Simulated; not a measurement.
What PBE and CCSD(T) cost for BH3Cl2F2

BH3Cl2F2 has 8 atoms, and is taken here as neutral and with spin multiplicity 1. A run at the CCSD(T)/def2-TZVPP level (219 basis functions) finished in 1.9 min, on 4 threads of an Arm Neoverse V1. Every run below took under five minutes.

Neighbour distances: B–Cl 1.78 Å, B–F 1.51 Å, B–H 1.30 Å. No bond of normal length joins BHCl2F, H, H and F, which come within 1.06 Å. The geometry comes from a search for a transition state. Single points, computed with an electronic-structure code. Each one ran with 4 threads of an Arm Neoverse V1.

Method     Basis                       Energy (hartree)  Correlation energy (hartree)  HOMO–LUMO gap (eV)  Wall time  Notes
BLYP-D4    def2-TZVPP (219 functions)  −1146.90300       –                             –                   1.8 s
PBE-D4     def2-TZVPP (219 functions)  −1146.33359       –                             –                   1.9 s
B97M-V     def2-TZVPP (219 functions)  −1146.62424       –                             –                   7.0 s
r²SCAN-D4  def2-TZVPP (219 functions)  −1146.77668       –                             –                   3.6 s
HF         STO-3G (36 functions)       −1131.36266       –                             –                   0.10 s
B3LYP-D4   def2-TZVPP (219 functions)  −1146.97390       –                             –                   2.3 s
PBE0-D4    def2-TZVPP (219 functions)  −1146.40701       –                             8.56                2.6 s
ωB97M-V    def2-TZVPP (219 functions)  −1146.81460       –                             –                   7.0 s
B2PLYP     def2-TZVPP (219 functions)  −1146.53496       –                             –                   4.3 s      13 frozen orbitals
MP2        def2-QZVPP (401 functions)  −1145.64404       −1.15423                      –                   14 s       13 frozen orbitals
RPA@PBE    def2-TZVPP (219 functions)  −1146.04160       −1.65148                      –                   4.2 s      13 frozen orbitals
CCSD(T)    def2-TZVPP (219 functions)  −1145.58701       −1.13209                      –                   1.9 min    13 frozen orbitals

On like hardware and at like settings, B2PLYP/def2-TZVPP took about 2.3 times as long as PBE-D4/def2-TZVPP, RPA@PBE/def2-TZVPP about 2.3 times and CCSD(T)/def2-TZVPP about 61 times. No ratio to PBE-D4/def2-TZVPP is drawn for MP2/def2-QZVPP, since the runs differ in settings.

The CCSD(T)/def2-TZVPP run was launched with:
    dft run in.yaml --threads 4 --pin off --events-out ev --progress --plain --max-ram 9574MiB

Times are wall-clock times, each measured once on a host shared with other jobs, which makes it rough. The program was a development build of December 2026, and later builds may differ in speed. Unless noted, its times include a search for a lower state from other starts. Results belong to these settings; their convergence is not shown here.
